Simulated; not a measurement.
# What PBE and CCSD(T) cost for BGeSiH5

BGeSiH5 (SMILES [SiH2]=[B][GeH3]) has 8 atoms, and is taken here as neutral and with spin multiplicity 1. A run at the CCSD(T)/def2-TZVPP level (191 basis functions) took 66 s, on 2 threads of an Arm Neoverse V2. Every run below took under five minutes.

Neighbour distances: B–Ge 2.02 Å, B–Si 1.83 Å, Ge–H 1.54 Å, Si–H 1.48 Å. Single points, computed with an electronic-structure code. Settings: def2-TZVPP (191 functions). Hardware for each run: 2 threads of an Arm Neoverse V2.
- PBE-D4: 2.7 s; energy −2393.73406 hartree
- r²SCAN-D4: 4.7 s; energy −2394.18951 hartree
- B3LYP-D4: 3.2 s; energy −2394.33305 hartree
- PBE0-D4: 3.4 s; energy −2393.82348 hartree, HOMO–LUMO gap 2.85 eV
- ωB97M-V: 11 s; energy −2394.07572 hartree
- CCSD(T) (15 frozen orbitals): 66 s; energy −2392.32762 hartree, correlation energy −0.53720 hartree

At the same numerical settings on the same kind of machine, r²SCAN-D4 took about 1.8 times as long as PBE-D4, ωB97M-V about 4.0 times and CCSD(T) about 25 times.

The CCSD(T) run was launched with `dft run in.yaml --threads 2 --pin off --events-out ev --progress --plain --max-ram 4352MiB`.

Each time is the wall time of a single run on a shared host, where other jobs can slow it. The program was a development build of December 2026, and later builds may differ in speed. Unless noted, its times include a search for a lower state from other starts. Results belong to these settings; their convergence is not shown here.
